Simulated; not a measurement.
How long does r²SCAN take for AlH3?

The system is a periodic cell of composition AlH3. A run at the r²SCAN level (24 atoms, 5×5×5 k mesh) took 49 s, on 1 thread of an Arm Neoverse V1. Every run below took under a minute.

Starting cell: 24 atoms, space group Cmcm, edges of 6.395, 6.395 and 6.540 Å, angles of 90°, 90° and 119.2°, 9.72 Å³ per atom. Relaxation of the atoms, run with an electronic-structure code. Further output: populations, fields on a grid and field gradients. Settings: plane waves to 420 eV with PAW; a 5×5×5 k mesh; no spin polarisation. PBE took 43 s on 1 thread of an Arm Neoverse V1. Result: gap 3.12 eV.

Cell: 24 atoms, space group Cmcm, edges of 6.395, 6.395 and 6.540 Å, angles of 90°, 90° and 119.2°, 9.72 Å³ per atom. Single point with forces, stress, populations and field gradients, run with an electronic-structure code. Settings: plane waves to 500 eV with PAW; a 5×5×5 k mesh; no spin polarisation. r²SCAN took 49 s on 1 thread of an Arm Neoverse V1. Result: gap 3.73 eV, pressure −0.7 GPa, largest force 0.098 eV/Å.

The r²SCAN run was launched with:
    dft run input.yaml --threads 1 --pin off --max-ram 2560MiB --backend cpu --events-out ev --progress --plain --runs-dir out

Times are wall-clock times, each measured once on a host shared with other jobs, which makes it rough. The program was a development build of December 2026, and later builds may differ in speed. Gaps are read on the k mesh, which can miss the band edges. Results belong to these settings; their convergence is not shown here.
